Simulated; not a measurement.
# C6H2N2S at 2 levels of theory: results, times and hardware

C6H2N2S (SMILES C#Cc1nsc(C#C)n1) has 11 atoms, and is taken here as neutral and with spin multiplicity 1. A run at the r²SCAN-D4/def2-SVP level (140 basis functions) took 1.8 s, on 4 threads of an Arm Neoverse V1.

Neighbour distances include: N–S 1.62 Å, C–S 1.77 Å, C–N 1.29 to 1.35 Å, C–C 1.20 to 1.41 Å. Single points, computed with an electronic-structure code. Hardware for each run: 4 threads of an Arm Neoverse V1.

| Method | Basis | Energy (hartree) | Wall time | Notes |
| --- | --- | --- | --- | --- |
| r²SCAN-D4 | def2-SVP (140 functions) | −736.78085 | 1.8 s | no search from other starts |
| HF | STO-3G (51 functions) | −726.04135 | 0.20 s |  |

No ratio is drawn from the two times, since the runs differ in settings.

The r²SCAN-D4/def2-SVP run was launched with `dft run input.yaml --threads 4 --pin off --max-ram 7830MiB --events-out events.jsonl --progress --plain --runs-dir runs`.

Each time is the wall time of a single run on a host shared with other jobs, which makes it rough. The times of the program are those of a development build of December 2026. Unless noted, its times include a search for a lower state from other starts. Results belong to these settings; their convergence is not shown here.
